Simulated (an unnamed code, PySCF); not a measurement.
The cost of calculations on C3H2FNS

C3H2FNS (SMILES Fc1ccsn1) has 8 atoms, and is taken here as neutral and with spin multiplicity 1. A run at the CCSD(T)/def2-SVP level (98 basis functions) finished in 6.6 s in the unnamed code, on 2 threads of an Intel Xeon at 2.7 GHz.

Neighbour distances include: N–S 1.66 Å, C–S 1.72 Å, C–F 1.32 Å, C–N 1.31 Å. Single points, computed with the unnamed code. Each one ran with 2 threads of an Intel Xeon at 2.7 GHz.

Method   Basis                       Energy (hartree)  Correlation energy (hartree)  Wall time  Notes
MP2      def2-TZVPP (225 functions)  −667.36286        −1.08516                      5.7 s      10 frozen orbitals
CCSD(T)  def2-SVP (98 functions)     −666.73140        −0.92066                      6.6 s      10 frozen orbitals

No cost ratio is given, since the runs differ in settings.

Another geometry was used too. Neighbour distances include: N–S 1.62 Å, C–S 1.72 Å, C–F 1.33 Å, C–N 1.30 Å. NMR calculation with field gradients and fields on a grid, run with PySCF 2.14.0 (with in-house routines). Settings: pcSseg-1 (119 functions); density fitting; PBE0. Result: mean C shielding 36.6 ppm, mean H shielding 24.06 ppm, HOMO–LUMO gap 6.54 eV.

Neighbour distances include: N–S 1.62 Å, C–S 1.72 Å, C–F 1.33 Å, C–N 1.30 Å. Single point, computed with the unnamed code. Settings: def2-SVP (98 functions); no search from other starts. r²SCAN-D4 took 1.4 s on 2 threads of an Intel Xeon at 2.7 GHz. Result: energy −667.79371 hartree.

The CCSD(T)/def2-SVP run was launched with:
    dft run input.yaml --threads 2 --pin off --max-ram 4350MiB --events-out events.jsonl --progress --plain --runs-dir runs

Times are wall-clock times, each measured once on a host shared with other jobs, which makes it rough. The unnamed code was a development build of December 2026, and later builds may differ in speed. Unless noted, its times include a search for a lower state from other starts. Results belong to these settings; their convergence is not shown here.
